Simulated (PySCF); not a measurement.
# The cost of calculations on C7H11BO2

C7H11BO2 (SMILES [BH2-]1OC=CC(C2CCC2)=[O+]1) has 21 atoms, and is taken here as neutral and with spin multiplicity 1. An NMR calculation at the PBE0/pcSseg-1 level (225 basis functions) needed 45 s in PySCF, on 1 thread of an Arm Neoverse V2. Every run below took under a minute.

Neighbour distances include: C–O 1.27 Å, B–O 1.53 Å, C–C 1.39 to 1.56 Å, C–H 1.09 to 1.10 Å. NMR calculations, run with PySCF 2.14.0 (with in-house routines). Settings: pcSseg-1 (225 functions); density fitting. Hardware for each run: 1 thread of an Arm Neoverse V2.
- PBE0 (continuum solvent, chloroform): 45 s; mean C shielding 97.2 ppm, mean H shielding 27.82 ppm, HOMO–LUMO gap 5.08 eV
- mPW1PW91: 43 s; mean C shielding 96.9 ppm, mean H shielding 27.96 ppm, HOMO–LUMO gap 4.90 eV

No cost ratio is given, since the runs differ in settings.

Each time is the wall time of a single run on a host shared with other jobs, which makes it rough. Results belong to these settings; their convergence is not shown here.
